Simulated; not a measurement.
How long does CCSD(T) take for C3H11InO?

C3H11InO (SMILES C[OH+][InH-]([CH3])[CH3]) has 16 atoms, and is taken here as neutral and with spin multiplicity 1. A run at the CCSD(T)/def2-SVP level (137 basis functions) finished in 30 s, on 4 threads of an Arm Neoverse V1. Every run below took under a minute.

Neighbour distances include: In–O 2.43 Å, In–C 2.16 to 2.17 Å, C–O 1.42 Å, In–H 1.75 Å. Single points, run with an electronic-structure code. Settings: core potential. Hardware for each run: 4 threads of an Arm Neoverse V1.

Method     Basis                       Energy (hartree)  Correlation energy (hartree)  HOMO–LUMO gap (eV)  Dipole (D)  Wall time  Notes
BLYP-D4    def2-TZVPP (328 functions)  −386.23315        –                             4.40                –           4.1 s
revPBE-D4  def2-TZVPP (328 functions)  −386.36688        –                             4.56                –           3.8 s
B97M-V     def2-TZVPP (328 functions)  −386.33574        –                             4.93                –           17 s
r²SCAN-D4  def2-TZVPP (328 functions)  −386.31010        –                             5.22                3.47        8.5 s      also forces
HSE06-D4   def2-TZVPP (328 functions)  −386.11194        –                             5.72                –           6.5 s
LC-ωPBE    def2-TZVPP (328 functions)  −386.27620        –                             10.98               –           5.0 s
PBE0-D4    def2-TZVPP (328 functions)  −386.12576        –                             6.47                –           6.0 s
B2PLYP     def2-TZVPP (328 functions)  −385.96753        –                             –                   –           12 s       8 frozen orbitals
MP2        def2-TZVPP (328 functions)  −385.23044        −1.09881                      –                   –           8.0 s      8 frozen orbitals
RPA@PBE    def2-TZVPP (328 functions)  −385.83767        −1.76818                      –                   –           13 s       8 frozen orbitals
CCSD(T)    def2-SVP (137 functions)    −384.72525        −0.82711                      –                   –           30 s       8 frozen orbitals

At the same numerical settings on the same kind of machine, B2PLYP/def2-TZVPP took about 2.8 times as long as BLYP-D4/def2-TZVPP, MP2/def2-TZVPP about 2.0 times and RPA@PBE/def2-TZVPP about 3.1 times. No ratio to BLYP-D4/def2-TZVPP is drawn for r²SCAN-D4/def2-TZVPP or CCSD(T)/def2-SVP, since the runs differ in settings.

The CCSD(T)/def2-SVP run was launched with:
    dft run in.yaml --threads 4 --pin off --events-out ev --progress --plain --max-ram 11315MiB

Times are wall-clock times, each measured once on a host shared with other jobs, which makes it rough. The times of the program are those of a development build of December 2026. Unless noted, its times include a search for a lower state from other starts. The results hold for the settings shown, and need not be converged.
